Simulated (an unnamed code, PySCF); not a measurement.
# How long does CCSD(T) take for C3H11AlS?

C3H11AlS has 16 atoms, and is taken here as neutral and with spin multiplicity 1. A run at the CCSD(T)/def2-TZVPP level (331 basis functions) finished in 5.0 min in the unnamed code, on 8 threads of an Arm Neoverse V1.

Neighbour distances include: Al–S 2.45 Å, Al–C 1.95 to 2.09 Å, S–H 1.34 to 1.56 Å, Al–H 1.86 Å. The geometry comes from a search for a transition state. Single points, run with the unnamed code. Each run used 8 threads of an Arm Neoverse V1.

| Method | Basis | Energy (hartree) | Correlation energy (hartree) | HOMO–LUMO gap (eV) | Wall time | Notes |
| --- | --- | --- | --- | --- | --- | --- |
| BLYP-D4 | def2-TZVPP (331 functions) | −761.57379 | – | – | 2.1 s |  |
| PBE-D4 | def2-TZVPP (331 functions) | −761.15816 | – | – | 2.1 s |  |
| B97M-V | def2-TZVPP (331 functions) | −761.47952 | – | – | 8.5 s |  |
| r²SCAN-D4 | def2-TZVPP (331 functions) | −761.50980 | – | – | 4.2 s |  |
| HF | STO-3G (44 functions) | −750.78645 | – | – | 0.15 s |  |
| B3LYP-D4 | def2-TZVPP (331 functions) | −761.70599 | – | – | 2.8 s |  |
| PBE0-D4 | def2-TZVPP (331 functions) | −761.23718 | – | 7.44 | 3.3 s |  |
| ωB97M-V | def2-TZVPP (331 functions) | −761.50254 | – | – | 8.5 s |  |
| B2PLYP | def2-TZVPP (331 functions) | −761.26148 | – | – | 6.0 s | 13 frozen orbitals |
| MP2 | def2-QZVPP (641 functions) | −760.42792 | −0.90319 | – | 30 s | 13 frozen orbitals |
| RPA@PBE | def2-TZVPP (331 functions) | −760.91058 | −1.46555 | – | 6.0 s | 13 frozen orbitals |
| CCSD(T) | def2-TZVPP (331 functions) | −760.45089 | −0.95055 | – | 5.0 min | 13 frozen orbitals |

At the same numerical settings on the same kind of machine, B2PLYP/def2-TZVPP took about 2.9 times as long as PBE-D4/def2-TZVPP, RPA@PBE/def2-TZVPP about 2.9 times and CCSD(T)/def2-TZVPP about 140 times. No ratio to PBE-D4/def2-TZVPP is drawn for MP2/def2-QZVPP, since the runs differ in settings.

Neighbour distances include: Al–S 2.45 Å, Al–C 1.95 to 2.09 Å, S–H 1.34 to 1.56 Å, Al–H 1.86 Å. The geometry comes from a search for a transition state. Single points, computed with PySCF 2.14.0. Settings: density fitting. Each run used 8 threads of an Intel Xeon Platinum 8488C (Sapphire Rapids).

| Method | Basis | Energy (hartree) | Correlation energy (hartree) | HOMO–LUMO gap (eV) | Dipole (D) | Notes |
| --- | --- | --- | --- | --- | --- | --- |
| PBE-D4 | def2-TZVPP (331 functions) | −761.15832 | – | 5.42 | 1.11 |  |
| r²SCAN-D4 | def2-TZVPP (331 functions) | −761.50995 | – | 5.99 | 1.16 |  |
| B3LYP-D4 | def2-TZVPP (331 functions) | −761.70613 | – | 6.95 | 1.07 |  |
| PBE-QIDH | def2-TZVPP (331 functions) | −761.03634 | – | – | – | 13 frozen orbitals |
| MP2 | def2-TZVPP (331 functions) | −760.34639 | −0.84612 | – | – | 13 frozen orbitals |
| CCSD(T) | def2-SVP (133 functions) | −759.91659 | −0.77210 | – | – | 13 frozen orbitals |

The CCSD(T)/def2-TZVPP run was launched with `dft run in.yaml --threads 8 --pin off --events-out ev --progress --plain --max-ram 19148MiB`.

Each time is the wall time of a single run on a host shared with other jobs, which makes it rough. The unnamed code was a development build of December 2026, and later builds may differ in speed. Unless noted, its times include a search for a lower state from other starts. Results belong to these settings; their convergence is not shown here.
